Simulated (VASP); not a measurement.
# Timings for Sn3Si29: PBEsol, HSE06 and more

The system is a periodic cell of composition Sn3Si29. A run at the HSE06 level (64 atoms, 1×1×1 k mesh) finished in 5.9 min in VASP, on one NVIDIA H100 GPU and 1 MPI rank on an Intel Xeon Platinum 8481C (Sapphire Rapids).

Cell: 64 atoms, space group P1, edges of 11.080 Å, angles of 90°, 21.25 Å³ per atom. Single points with forces and stress, computed with VASP 6.6.1. Settings: plane waves to 520 eV with PAW (Si, Sn_d); no spin polarisation.
- PBEsol (1×1×1 shifted mesh): 6.1 min with 1 MPI rank on an Intel Xeon Platinum 8488C (Sapphire Rapids); gap 1.33 eV, pressure 0.1 GPa, largest force 0.017 eV/Å
- r²SCAN (1×1×1 mesh; also fields on a grid): 14 min with 1 MPI rank on an Intel Xeon Platinum 8488C (Sapphire Rapids); gap 0.61 eV, pressure 0.8 GPa, largest force 0.087 eV/Å
- HSE06 (1×1×1 mesh; PRECFOCK = Fast): 5.9 min on one NVIDIA H100 GPU and 1 MPI rank on an Intel Xeon Platinum 8481C (Sapphire Rapids); gap 1.02 eV, pressure 0.4 GPa, largest force 0.074 eV/Å

No ratio to PBEsol is drawn for r²SCAN or HSE06, since the runs differ in hardware or settings. The times of r²SCAN and HSE06 include a first step with PBE, which took 3.9 min and 49 s.

Each step of the HSE06 run was launched with `mpirun -np 1 vasp_gam > vasp.out`.

Each time is the wall time of a single run on a host shared with other jobs, which makes it rough. Other jobs may have used the GPU too. Gaps are read on the k mesh, which can miss the band edges. Results belong to these settings; their convergence is not shown here.
